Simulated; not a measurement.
The cost of calculations on C2N2S

C2N2S has 5 atoms, and is taken here with a charge of +1 and with spin multiplicity 2. A run at the CCSD(T)/def2-QZVPP level (298 basis functions) needed 19 s, on one NVIDIA H100 GPU and 2 threads of an AMD EPYC 7R13 (Zen 3). Every run below took under a minute.

Neighbour distances: C–S 1.69 Å, C–N 1.15 Å. Single points, computed with an electronic-structure code. Settings: unrestricted.

Method     Basis                       Energy (hartree)  Correlation energy (hartree)  Wall time  Hardware                                            Notes
PBE-D4     def2-TZVPP (166 functions)  −583.14751        –                             4.5 s      2 threads, AMD EPYC 7R13 (Zen 3)
r²SCAN-D4  def2-TZVPP (166 functions)  −583.38912        –                             4.4 s      2 threads, AMD EPYC 7R13 (Zen 3)
B3LYP-D4   def2-TZVPP (166 functions)  −583.53806        –                             3.0 s      2 threads, AMD EPYC 7R13 (Zen 3)
PBE0-D4    def2-TZVPP (166 functions)  −583.15793        –                             3.4 s      2 threads, AMD EPYC 7R13 (Zen 3)
ωB97M-V    def2-TZVPP (166 functions)  −583.44613        –                             8.0 s      2 threads, AMD EPYC 7R13 (Zen 3)
B2PLYP     def2-TZVPP (166 functions)  −583.25241        –                             7.5 s      2 threads, AMD EPYC 7R13 (Zen 3)                    9 frozen orbitals
CCSD(T)    def2-TZVPP (166 functions)  −582.66768        −0.85328                      6.5 s      1 × NVIDIA H100 + 2 threads, AMD EPYC 7R13 (Zen 3)  9 frozen orbitals
CCSD(T)    def2-QZVPP (298 functions)  −582.73567        −0.90317                      19 s       1 × NVIDIA H100 + 2 threads, AMD EPYC 7R13 (Zen 3)  9 frozen orbitals

No ratio to PBE-D4/def2-TZVPP is drawn for the higher levels, because of different hardware or settings or searches for a lower state. ⟨S²⟩ of the unrestricted determinant reaches 1.25, against 0.75 for a pure spin state. The T1 diagnostic reaches 0.051, so coupled cluster is less dependable here than usual.

The CCSD(T)/def2-QZVPP run was launched with:
    dft run in.yaml --threads 2 --pin off --events-out ev --progress --plain --max-ram 32768MiB --backend cuda --devices 0, --max-vram 18GiB

Each time is the wall time of a single run on a shared host, where other jobs can slow it. Other jobs may have used the GPU too. The program was a development build of December 2026, and later builds may differ in speed. Unless noted, its times include a search for a lower state from other starts. The results hold for the settings shown, and need not be converged.
